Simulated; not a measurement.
# AlSiNH4F at 3 levels of theory: results, times and hardware

AlSiNH4F (SMILES [NH2][Al]([F])[SiH2]) has 8 atoms, and is taken here as neutral and with spin multiplicity 2. A run at the CCSD(T)/def2-SVP level (84 basis functions) finished in 11 s, on 2 threads of an AMD EPYC 7R43 (Zen 3).

Neighbour distances include: Al–Si 2.38 Å, Al–F 1.67 Å, Al–N 1.76 Å, Si–H 1.49 Å. Single points, computed with an electronic-structure code. Settings: unrestricted. Each one ran with 2 threads of an AMD EPYC 7R43 (Zen 3).

| Method | Basis | Energy (hartree) | Correlation energy (hartree) | Wall time | Notes |
| --- | --- | --- | --- | --- | --- |
| MP2 | def2-TZVPP (202 functions) | −687.89182 | −0.64457 | 6.6 s | 12 frozen orbitals |
| CCSD(T) | def2-SVP (84 functions) | −687.40975 | −0.54901 | 11 s | 12 frozen orbitals |

No ratio is drawn from the two times, since the runs differ in settings.

Another geometry was used too. Neighbour distances include: Al–Si 2.37 Å, Al–F 1.67 Å, Al–N 1.79 Å, Si–H 1.48 Å. Single point, computed with an electronic-structure code. Settings: def2-SVP (84 functions); unrestricted; no search from other starts. r²SCAN-D4 took 3.6 s on 2 threads of an AMD EPYC 7R43 (Zen 3). Result: energy −688.57757 hartree.

The CCSD(T)/def2-SVP run was launched with `dft run input.yaml --threads 2 --pin off --max-ram 4350MiB --events-out events.jsonl --progress --plain --runs-dir runs`.

Each time is the wall time of a single run on a host shared with other jobs, which makes it rough. The program was a development build of December 2026, and later builds may differ in speed. Unless noted, its times include a search for a lower state from other starts. The results hold for the settings shown, and need not be converged.
